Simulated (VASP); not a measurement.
# CuO (Pm-3m) in VASP: a series of runs

The runs below take CuO through phonons, elastic constants, with PBE, PBEsol.

All numbers are computed with VASP 6.6.1; they aren't measurements. Logs are shortened: lines on timing, memory, paths and dates and some standing lists are left out, and cuts for length are marked.

## 1. Starting point

The structure is cubic, space group Pm-3m (No. 221). Conventional cell: a = 2.553 Å, b = 2.553 Å, c = 2.553 Å, α = 90.00°, β = 90.00°, γ = 90.00°. Cu (site symmetry m-3m) has 8 O at 2.21 Å as nearest neighbours. O (site symmetry m-3m) is surrounded by 8 Cu at 2.21 Å.

Measurements of this composition are mostly on another form, of space group No. 15.

## 2. Phonons, PBE

The input, INCAR:

```
  PREC = Accurate
  ENCUT = 520
  EDIFF = 1E-8
  ISMEAR = -1
  SIGMA = 0.05
  LREAL = False
  LASPH = True
  NELM = 80
  ALGO = Normal
  ISIF = 2
  LWAVE = False
  LCHARG = False
  GGA = PE
  IBRION = 8
  NSW = 1
```

The input, KPOINTS:

```
Automatic mesh
0
Gamma
  10 10 10
```

The input, POSCAR:

```
CuO
1.0
    2.5525506100      0.0000000000      0.0000000000
    0.0000000000      2.5525506100      0.0000000000
    0.0000000000      0.0000000000      2.5525506100
Cu O
1 1
Direct
    0.0000000000      0.0000000000      0.0000000000
    0.5000000000      0.5000000000      0.5000000000
```

Potentials or basis: VASP PAW PBE potentials, release 64 (Cu, O).

The run is started by

```console
cat potpaw_PBE.64/Cu/POTCAR potpaw_PBE.64/O/POTCAR > POTCAR
mpirun -np 1 vasp_std > vasp.out
```

OUTCAR:

```text
PREC = Accurate
   ENCUT = 520
   EDIFF = 1E-8
   ISMEAR = -1
   LREAL = False
   LASPH = True
   NELM = 80
   ISIF = 2
   GGA = PE
   IBRION = 8
   NSW = 1

 ion  position               nearest neighbor table
   1  0.000  0.000  0.000-   2 2.21   2 2.21   2 2.21   2 2.21   2 2.21   2 2.21   2 2.21   2 2.21

   2  0.500  0.500  0.500-   1 2.21   1 2.21   1 2.21   1 2.21   1 2.21   1 2.21   1 2.21   1 2.21

  LATTYP: Found a simple cubic cell.
 ALAT       =     2.5525506100

  Lattice vectors:

 A1 = (   2.5525506100,   0.0000000000,   0.0000000000)
 A2 = (   0.0000000000,   2.5525506100,   0.0000000000)
 A3 = (   0.0000000000,   0.0000000000,   2.5525506100)

Analysis of symmetry for initial positions (statically):
=====================================================================
 Subroutine PRICEL returns:
 Original cell was already a primitive cell.

 Routine SETGRP: Setting up the symmetry group for a
 simple cubic supercell.

 Subroutine GETGRP returns: Found 48 space group operations
 (whereof 48 operations were pure point group operations)
 out of a pool of 48 trial point group operations.

The static configuration has the point symmetry O_h .

Analysis of symmetry for dynamics (positions and initial velocities):
=====================================================================
 Subroutine PRICEL returns:
 Original cell was already a primitive cell.

 Routine SETGRP: Setting up the symmetry group for a
 simple cubic supercell.

 Subroutine GETGRP returns: Found 48 space group operations
 (whereof 48 operations were pure point group operations)
 out of a pool of 48 trial point group operations.

The dynamic configuration has the point symmetry O_h .

 Subroutine INISYM returns: Found 48 space group operations
 (whereof 48 operations are pure point group operations),
 and found     1 'primitive' translations

----------------------------------------------------------------------------------------

                                     Primitive cell

  volume of cell :      16.6312

  direct lattice vectors                    reciprocal lattice vectors
     2.552550610  0.000000000  0.000000000     0.391765004  0.000000000  0.000000000
     0.000000000  2.552550610  0.000000000     0.000000000  0.391765004  0.000000000
     0.000000000  0.000000000  2.552550610     0.000000000  0.000000000  0.391765004

  length of vectors
     2.552550610  2.552550610  2.552550610     0.391765004  0.391765004  0.391765004

  position of ions in fractional coordinates (direct lattice)
     0.000000000  0.000000000  0.000000000
     0.500000000  0.500000000  0.500000000

  ion indices of the primitive-cell ions
   primitive index   ion index
                 1           1
                 2           2

----------------------------------------------------------------------------------------

 KPOINTS: Automatic mesh

Automatic generation of k-mesh.
 Grid dimensions read from file:
 generate k-points for:   10   10   10

 Generating k-lattice:

  Cartesian coordinates                     Fractional coordinates (reciprocal lattice)
     0.039176500  0.000000000  0.000000000     0.100000000  0.000000000  0.000000000
     0.000000000  0.039176500  0.000000000     0.000000000  0.100000000  0.000000000
     0.000000000  0.000000000  0.039176500     0.000000000  0.000000000  0.100000000

  Length of vectors
     0.039176500  0.039176500  0.039176500

  Shift w.r.t. Gamma in fractional coordinates (k-lattice)
     0.000000000  0.000000000  0.000000000

 Subroutine IBZKPT returns following result:
 ===========================================

 Found     56 irreducible k-points:

 Following reciprocal coordinates:
            Coordinates               Weight
  0.000000  0.000000  0.000000      1.000000
  0.100000  0.000000  0.000000      6.000000
  0.200000  0.000000  0.000000      6.000000
  0.300000  0.000000  0.000000      6.000000
  0.400000  0.000000  0.000000      6.000000
  0.500000  0.000000  0.000000      3.000000
[... 16 lines left out ...]
  0.200000  0.100000  0.100000     24.000000
  0.300000  0.100000  0.100000     24.000000
 [... further k-points ...]
   k-points           NKPTS =     56   k-points in BZ     NKDIM =     56   number of bands    NBANDS=     12
   number of dos      NEDOS =    301   number of ions     NIONS =      2
   total plane-waves  NPLWV =   8000
   dimension x,y,z NGX =    20 NGY =   20 NGZ =   20
   dimension x,y,z NGXF=    40 NGYF=   40 NGZF=   40
   ions per type =               1   1
[... 17 lines left out ...]
   NFREE  =      0    steps in history (QN), initial steepest desc. (CG)
   ISIF   =      2    stress and relaxation
   ISYM   =      2    0-nonsym 1-usesym 2-fastsym
   POTIM  = 0.5000    time-step for ionic-motion
   TEBEG  =    0.0;   TEEND  =   0.0 temperature during run
   PSTRESS=    0.0 pullay stress
   NELECT =      17.0000    total number of electrons
   NUPDOWN=      -1.0000    fix difference up-down
   EMIN   =  10.00;   EMAX   =-10.00  energy-range for DOS
   EFERMI =   0.00;   METHOD = LEGACY
   ISMEAR =    -1;   SIGMA  =   0.05  broadening in eV -4-tet -1-fermi 0-gaus
   EFERMI_NEDOS =   21; number of points for ismear=-14 and -15
   IALGO  =     38    algorithm
   IMIX   =      4    mixing-type and parameters
     AMIX     =   0.40;   BMIX     =  1.00
     AMIX_MAG =   1.60;   BMIX_MAG =  1.00
  volume/ion in A,a.u.               =       8.32        56.12
  Fermi-wavevector in a.u.,A,eV,Ry     =   1.649112  3.116370 37.001994  2.719570
  Thomas-Fermi vector in A             =   2.738287
   LORBIT       =      0    0 simple, 1 ext, 2 COOP (PROOUT), +10 PAW based schemes
   GGA     = PE    functional components
   LHFCALC =     F    Hartree Fock is set to
   AEXX    =    0.0000 exact exchange contribution
   IVDW    =     0    specifies the selected vdW correction
   LEPSILON=     F    determine dielectric tensor
   LRPA    =     F    only Hartree local field effects (RPA)
 non-spin polarized calculation
  energy-cutoff  :      520.00
  volume of cell :       16.63
 maximum number of plane-waves:       468
 NGX is ok and might be reduce to    20
   NGX =  9   NGY =  9   NGZ =  9

--------------------------------------- Ionic step        1  -------------------------------------------

 number of electron      16.9999977 magnetization

 Free energy of the ion-electron system (eV)
  ---------------------------------------------------
  ext. energy  EPLUGINS =         0.00000000
  ---------------------------------------------------
  free energy    TOTEN  =        -8.51606607 eV

  energy without entropy =       -8.49340619  energy(sigma->0) =       -8.50473613

 E-fermi :   7.6973     XC(G=0): -13.3482

 val. band max:        7.6764834478   @ k =   0.5000   0.1000   0.0000
 cond. band min:       7.7069076279   @ k =   0.5000   0.4000   0.2000
 fundamental gap:      0.0304241801
 Fermi energy:         7.6973022878

 k-point     1 :       0.0000    0.0000    0.0000
  band No.  band energies     occupation
      1     -12.4325      2.00000
      2       4.0111      2.00000
      3       4.0111      2.00000
      4       5.5980      2.00000
      5       5.5980      2.00000
      6       5.5980      2.00000
      7       5.9538      2.00000
      8       5.9538      2.00000
      9       5.9538      2.00000
     10       8.9756      0.00000
     11      23.8722      0.00000
     12      23.8722      0.00000
[... 331 lines left out ...]
 k-point    24 :       0.3000    0.1000    0.1000
  band No.  band energies     occupation
      1     -11.3621      2.00000
      2       0.9886      2.00000
      3       3.7140      2.00000
      4       4.1404      2.00000
      5       4.5653      2.00000
      6       5.7534      2.00000
      7       5.9992      2.00000
      8       6.9112      2.00000
      9       7.5905      1.78872
     10      13.1349      0.00000
     11      19.7245      0.00000
     12      23.5782      0.00000

 [... further k-points ...]

------------------------ aborting loop because EDIFF is reached ----------------------------------------

  FORCE on cell =-STRESS in cart. coord.  units (eV):
  Direction    XX          YY          ZZ          XY          YZ          ZX
  --------------------------------------------------------------------------------------
  -------------------------------------------------------------------------------------
  Total        2.1851734      2.1851734      2.1851734      0.0000000      0.0000000      0.0000000
  in kB      210.5103251    210.5103251    210.5103251      0.0000000      0.0000000      0.0000000
  external PRESSURE =     210.5103251 kB  Pullay stress =       0.0000000 kB

 VOLUME and BASIS-vectors are now :
 -----------------------------------------------------------------------------
  energy-cutoff  :      520.00
  volume of cell :       16.63
      direct lattice vectors                 reciprocal lattice vectors
     2.552550610  0.000000000  0.000000000     0.391765004  0.000000000  0.000000000
     0.000000000  2.552550610  0.000000000     0.000000000  0.391765004  0.000000000
     0.000000000  0.000000000  2.552550610     0.000000000  0.000000000  0.391765004

 POSITION                                       TOTAL-FORCE (eV/Angst)
 -----------------------------------------------------------------------------------
      0.00000      0.00000      0.00000         0.000000      0.000000      0.000000
      1.27628      1.27628      1.27628         0.000000      0.000000      0.000000
 -----------------------------------------------------------------------------------
    total drift:                               -0.000000      0.000000      0.000000

  FREE ENERGIE OF THE ION-ELECTRON SYSTEM (eV)
  ---------------------------------------------------
  free  energy   TOTEN  =        -8.5160660656 eV

  energy  without entropy=       -8.4934061922  energy(sigma->0) =       -8.50473613

[... ionic steps 2 to 3 ...]

--------------------------------------- Ionic step        4  -------------------------------------------

------------------------ aborting loop because EDIFF is reached ----------------------------------------

[... ionic steps 5 to 6 ...]

--------------------------------------- Ionic step        7  -------------------------------------------

 Free energy of the ion-electron system (eV)
  ---------------------------------------------------
  ---------------------------------------------------
  free energy    TOTEN  =        -0.35325642 eV

  energy without entropy =       -0.35325642

------------------------ aborting loop because EDIFF is reached ----------------------------------------

 INTERNAL STRAIN TENSOR  FOR ION    2  DIRECTION 1   (eV/Angst):
 -----------------------------------------------------------------------------
    -0.13124 -0.00000  0.00000
     0.00000  0.04488 -0.00000
    -0.00000 -0.00000  0.04488

 INTERNAL STRAIN TENSOR FOR ION    2 for displacements in x,y,z  (eV/Angst):
          X           Y           Z          XY          YZ          ZX
  --------------------------------------------------------------------------------
  x     0.00000     0.00000     0.00000     0.00000     0.00000     0.00000
  y     0.00000     0.00000     0.00000     0.00000     0.00000     0.00000
  z     0.00000     0.00000     0.00000     0.00000     0.00000     0.00000

 SECOND DERIVATIVES (NOT SYMMETRIZED)
 ------------------------------------
               1X          1Y          1Z          2X          2Y          2Z
  1X    -2.704646   -0.000000    0.000000    2.704646    0.000000    0.000000
  1Y     0.000000   -2.704646   -0.000000    0.000000    2.704646    0.000000
  1Z    -0.000000    0.000000   -2.704646    0.000000    0.000000    2.704646
  2X     2.763615    0.000000    0.000000   -2.763615   -0.000000   -0.000000
  2Y     0.000000    2.763615    0.000000   -0.000000   -2.763615   -0.000000
  2Z     0.000000    0.000000    2.763615   -0.000000   -0.000000   -2.763615

 Eigenvectors and eigenvalues of the dynamical matrix
 ----------------------------------------------------

   1 f  =    7.253784 THz    45.576868 2PiTHz  241.960186 cm-1    29.999226 meV
             X         Y         Z           dx          dy          dz
      0.000000  0.000000  0.000000     0.000000    0.444645    0.000000
      1.276275  1.276275  1.276275    -0.000000   -0.895707    0.000000
[... 21 lines left out ...]
   6 f/i=    0.031155 THz     0.195752 2PiTHz    1.039216 cm-1     0.128846 meV
             X         Y         Z           dx          dy          dz
      0.000000  0.000000  0.000000     0.012201   -0.295604   -0.845435
      1.276275  1.276275  1.276275     0.006057   -0.146743   -0.419689

--------------------------------------------------------------------------------------------------------

 ELASTIC MODULI CONTR FROM IONIC RELAXATION (kBar)
 Direction    XX          YY          ZZ          XY          YZ          ZX
 --------------------------------------------------------------------------------
 XX           0.0000      0.0000      0.0000      0.0000      0.0000      0.0000
 YY           0.0000      0.0000      0.0000      0.0000      0.0000      0.0000
 ZZ           0.0000      0.0000      0.0000      0.0000      0.0000      0.0000
 XY           0.0000      0.0000      0.0000      0.0000      0.0000      0.0000
 YZ           0.0000      0.0000      0.0000      0.0000      0.0000      0.0000
 ZX           0.0000      0.0000      0.0000      0.0000      0.0000      0.0000
 --------------------------------------------------------------------------------
```

Wall time 82 s (1 thread of AMD EPYC 7R43 (Zen 3), shared host); peak memory 0.15 GiB.

Results:

| Property | Result |
| --- | --- |
| Highest phonon frequency at Γ, LO-TO splitting left out | 242 cm⁻¹ |

Phonon frequencies in cm⁻¹ (negative: imaginary):
```
              q point           frequencies
(0.000, 0.000, 0.000)  -1 -1 -1 242 242 242
```

Caveat: the atoms weren't relaxed first, which shifts response properties; the run has no spin polarisation.

## 3. Phonons, PBEsol

The input, INCAR:

```
  ALGO = Normal
  EDIFF = 1E-8
  ENCUT = 520
  GGA = PS
  IBRION = 8
  ISIF = 2
  ISMEAR = -1
  LASPH = T
  LCHARG = F
  LREAL = F
  LWAVE = F
  NELM = 60
  NSW = 1
  PREC = Accurate
  SIGMA = 0.05
```

The input, KPOINTS:

```
k-points
0
Gamma
  10 10 10
```

POSCAR is that of step 2.

Potentials or basis: VASP PAW PBE potentials, release 64 (Cu, O).

The run is started by

```console
cat potpaw_PBE.64/Cu/POTCAR potpaw_PBE.64/O/POTCAR > POTCAR
mpirun -np 1 vasp_std > vasp.out
```

OUTCAR:

```text
EDIFF = 1E-8
   ENCUT = 520
   GGA = PS
   IBRION = 8
   ISIF = 2
   ISMEAR = -1
   LASPH = T
   LREAL = F
   NELM = 60
   NSW = 1
   PREC = Accurate

 ion  position               nearest neighbor table
   1  0.000  0.000  0.000-   2 2.21   2 2.21   2 2.21   2 2.21   2 2.21   2 2.21   2 2.21   2 2.21

   2  0.500  0.500  0.500-   1 2.21   1 2.21   1 2.21   1 2.21   1 2.21   1 2.21   1 2.21   1 2.21

  LATTYP: Found a simple cubic cell.
 ALAT       =     2.5525506100

  Lattice vectors:

[... 618 lines left out ...]
  1X    -2.264240   -0.000000    0.000000    2.264240    0.000000   -0.000000
  1Y    -0.000000   -2.264240   -0.000000    0.000000    2.264240    0.000000
  1Z    -0.000000   -0.000000   -2.264240    0.000000    0.000000    2.264240
  2X     2.318675    0.000000   -0.000000   -2.318675   -0.000000    0.000000
  2Y     0.000000    2.318675   -0.000000   -0.000000   -2.318675    0.000000
  2Z     0.000000    0.000000    2.318675    0.000000   -0.000000   -2.318675

 Eigenvectors and eigenvalues of the dynamical matrix
 ----------------------------------------------------

   1 f  =    6.642824 THz    41.738093 2PiTHz  221.580751 cm-1    27.472499 meV
             X         Y         Z           dx          dy          dz
      0.000000  0.000000  0.000000    -0.444258   -0.000000   -0.000000
      1.276275  1.276275  1.276275     0.895899   -0.000000    0.000000
[... 21 lines left out ...]
   6 f/i=    0.031405 THz     0.197321 2PiTHz    1.047543 cm-1     0.129879 meV
             X         Y         Z           dx          dy          dz
      0.000000  0.000000  0.000000    -0.000000    0.000000    0.895899
      1.276275  1.276275  1.276275     0.000000    0.000000    0.444258

--------------------------------------------------------------------------------------------------------

 ELASTIC MODULI CONTR FROM IONIC RELAXATION (kBar)
 Direction    XX          YY          ZZ          XY          YZ          ZX
 --------------------------------------------------------------------------------
 XX           0.0000      0.0000      0.0000      0.0000      0.0000      0.0000
 YY           0.0000      0.0000      0.0000      0.0000      0.0000      0.0000
 ZZ           0.0000      0.0000      0.0000      0.0000      0.0000      0.0000
 XY           0.0000      0.0000      0.0000      0.0000      0.0000      0.0000
 YZ           0.0000      0.0000      0.0000      0.0000      0.0000      0.0000
 ZX           0.0000      0.0000      0.0000      0.0000      0.0000      0.0000
 --------------------------------------------------------------------------------
```

It took 65 s on 1 thread of AMD EPYC 7R43 (Zen 3), shared host; peak memory 0.15 GiB.

What came out:

```yaml
Highest_phonon_frequency_at_Γ_LO-TO_splitting_left_out: 222 cm⁻¹
```

Phonon frequencies in cm⁻¹ (negative: imaginary):
```
              q point           frequencies
(0.000, 0.000, 0.000)  -1 -1 -1 222 222 222
```

Caveat: the atoms weren't relaxed first, which shifts response properties; the PAW data sets were made with another functional, which shifts forces and pressure a little; the run has no spin polarisation.

## 4. Elastic constants, PBE

The input, INCAR:

```
  PREC = Accurate
  ENCUT = 600
  EDIFF = 1E-8
  ISMEAR = -1
  SIGMA = 0.05
  LREAL = F
  LASPH = T
  NELM = 80
  ALGO = Normal
  ISIF = 3
  LWAVE = F
  LCHARG = T
  GGA = PE
  NBANDS = 16
  IBRION = 6
  NFREE = 2
  POTIM = 0.015
  NSW = 1
```

The input, KPOINTS:

```
Automatic mesh
0
Gamma
  8 8 8
```

POSCAR is that of step 3.

The run is started by

```console
cat potpaw_PBE.64/Cu/POTCAR potpaw_PBE.64/O/POTCAR > POTCAR
mpirun -np 1 vasp_std > vasp.out
```

Run time: 5.7 min. Hardware: 1 thread of AMD EPYC 7R43 (Zen 3), shared host; peak memory 0.18 GiB.

It converged, with:

| Item | Value |
| --- | --- |
| Elastic constants C11, C12, C44 | 494, 152, -82 GPa |
| Voigt bulk modulus | 266 GPa |
| Highest phonon frequency at Γ, LO-TO splitting left out | 242 cm⁻¹ |

Phonon frequencies in cm⁻¹ (negative: imaginary):
```csv
q point,frequencies
"(0.000, 0.000, 0.000)",-1 -1 -1 242 242 242
```

Elastic tensor in Voigt notation (GPa, in the Cartesian axes of the cell as first typed):
```
494 152 152   0   0   0
152 494 152   0   0   0
152 152 494   0   0   0
  0   0   0 -82   0   0
  0   0   0   0 -82   0
  0   0   0   0   0 -82
```

Clamped-ion elastic tensor (GPa):
```
494 152 152   0   0   0
152 494 152   0   0   0
152 152 494   0   0   0
  0   0   0 -82   0   0
  0   0   0   0 -82   0
  0   0   0   0   0 -82
```

Pressure term: the cell is under a pressure of 20.9 GPa, the mean of the first three numbers on the first "in kB" line of OUTCAR. That line isn't among those quoted here. With IBRION = 6, VASP's tables follow a convention in which the nine constants of the upper-left block (C11, C12, …, C33) lack the cell's pressure, while stability, moduli and sound speeds follow from the slopes of stress against strain, which include it. So 20.9 GPa was added to those nine, and the others, such as C44, are unchanged. That makes C11 494 GPa in place of 473, and the Voigt bulk modulus 266 GPa in place of 245.

Caveat: the cell is under stress, which shifts elastic constants; the elastic tensor has a negative eigenvalue, so either the cell is unstable as it stands or the mesh is too thin; the run has no spin polarisation.
